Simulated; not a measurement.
Be3Ta at 2 levels of theory: results, times and hardware

The system is a crystal of composition Be3Ta. A relaxation of cell and atoms at the r²SCAN level (8 atoms, 6×6×6 k mesh) needed 2.1 min, on 1 thread of a virtual AMD Turin (Zen 5). Every run below took under five minutes.

Starting cell: 8 atoms, space group R-3c, edges of 5.028 Å, angles of 58.7°, 10.89 Å³ per atom. Relaxations of cell and atoms, computed with an electronic-structure code. Settings: a 6×6×6 k mesh; no spin polarisation.

Method  Basis        Relaxed volume (Å³/atom)  Gap (eV)  Wall time  Hardware
PBE     PAW, 420 eV  11.10                     none      73 s       1 thread, Arm Neoverse V2
r²SCAN  PAW, 500 eV  11.01                     none      2.1 min    1 thread, virtual AMD Turin (Zen 5)

No cost ratio is given, since the runs differ in hardware and settings.

The r²SCAN run was launched with:
    dft run input.yaml --threads 1 --pin off --max-ram 3072MiB --backend cpu --events-out ev --progress --plain --runs-dir out

Each time is the wall time of a single run on a shared host, where other jobs can slow it. The program was a development build of December 2026, and later builds may differ in speed. Results belong to these settings; their convergence is not shown here.
